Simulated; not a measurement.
# LiNHSF: results and run times by method

LiNHSF has 5 atoms, and is taken here as neutral and with spin multiplicity 3, which need not be its ground state. A run at the CCSD(T)/def2-TZVPP level (137 basis functions) needed 48 s, on 2 threads of an Intel Xeon at 2.7 GHz. Every run below took under a minute.

Neighbour distances include: N–S 1.59 Å, Li–S 2.65 Å, Li–F 1.65 Å, Li–N 1.93 Å. Single point, run with an electronic-structure code. Settings: def2-TZVPP (137 functions); unrestricted. CCSD(T) (7 frozen orbitals) took 48 s on 2 threads of an Intel Xeon at 2.7 GHz. Result: energy −560.24822 hartree, correlation energy −0.70499 hartree.

Another geometry was used too. Neighbour distances include: N–S 1.56 Å, Li–S 2.44 Å, Li–F 1.62 Å, Li–N 2.14 Å. Single point, computed with an electronic-structure code. Settings: def2-SVP (60 functions); unrestricted; no search from other starts. r²SCAN-D4 took 1.5 s on 2 threads of an Intel Xeon at 2.7 GHz. Result: energy −560.52675 hartree.

The CCSD(T)/def2-TZVPP run was launched with `dft run input.yaml --threads 2 --pin off --max-ram 4350MiB --events-out events.jsonl --progress --plain --runs-dir runs`.

Times are wall-clock times, each measured once on a shared host, where other jobs can slow it. The times of the program are those of a development build of December 2026. Unless noted, its times include a search for a lower state from other starts. The results hold for the settings shown, and need not be converged.
